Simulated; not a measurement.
# The cost of calculations on AlBPN

AlBPN has 4 atoms, and is taken here as neutral and with spin multiplicity 1. A run at the r²SCAN-D4/def2-SVP level (64 basis functions) took 11 s, on 2 threads of an Arm Neoverse V1. Every run below took under a minute.

Neighbour distances: Al–P 2.20 Å, Al–N 1.77 Å, B–N 1.28 Å. Single points, computed with an electronic-structure code. Each one ran with 2 threads of an Arm Neoverse V1.
- r²SCAN-D4 (def2-SVP, 64 functions; no search from other starts): 11 s; energy −662.90439 hartree
- HF (STO-3G, 28 functions): 0.83 s; energy −653.79177 hartree

No cost ratio is given, since the runs differ in settings.

The r²SCAN-D4/def2-SVP run was launched with `dft run input.yaml --threads 2 --pin off --max-ram 4350MiB --events-out events.jsonl --progress --plain --runs-dir runs`.

Times are wall-clock times, each measured once on a shared host, where other jobs can slow it. The times of the program are those of a development build of December 2026. Unless noted, its times include a search for a lower state from other starts. Results belong to these settings; their convergence is not shown here.
